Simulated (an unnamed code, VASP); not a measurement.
# Timings for Be2SeS: HSE06 and more

The system is an interface cell of composition Be2SeS. A run at the HSE06 level (4 atoms, 4×3×4 k mesh) finished in 5.8 s in the unnamed code, on 7 threads of an Arm Neoverse V2.

Cell: 4 atoms, edges of 3.421, 4.838 and 3.582 Å, angles of 90°. Single points with forces, populations and analysis of states, computed with the unnamed code. Settings: a 4×3×4 k mesh; no spin polarisation. Hardware for each run: 7 threads of an Arm Neoverse V2.
- r²SCAN (plane waves to 500 eV with PAW): 1.0 s; gap 2.67 eV, largest force 0.057 eV/Å
- HSE06 (plane waves to 420 eV with PAW): 5.8 s; gap 3.11 eV, largest force 0.046 eV/Å

No cost ratio is given, since the runs differ in settings.

Another structure of this composition: 4 atoms, edges of 3.421, 4.838 and 3.601 Å, angles of 90°. Single point with forces and stress, computed with VASP 6.6.1. Settings: plane waves to 520 eV with PAW (Be, S, Se); a 4×3×4 k mesh; no spin polarisation; PBEsol. Result: gap 2.34 eV, largest force 1.410 eV/Å.

The forces show that the atoms are well away from equilibrium. A busy host probably lengthened the run of PBEsol.

The HSE06 run was launched with `dft run in.yaml --threads 7 --pin off --max-ram 13300MiB --runs-dir r --events-out ev --progress --plain`.

Each time is the wall time of a single run on a host shared with other jobs, which makes it rough. The times of the unnamed code are those of a development build of December 2026. Gaps lie between the cell's highest filled and lowest empty level on the k mesh. The results hold for the settings shown, and need not be converged.
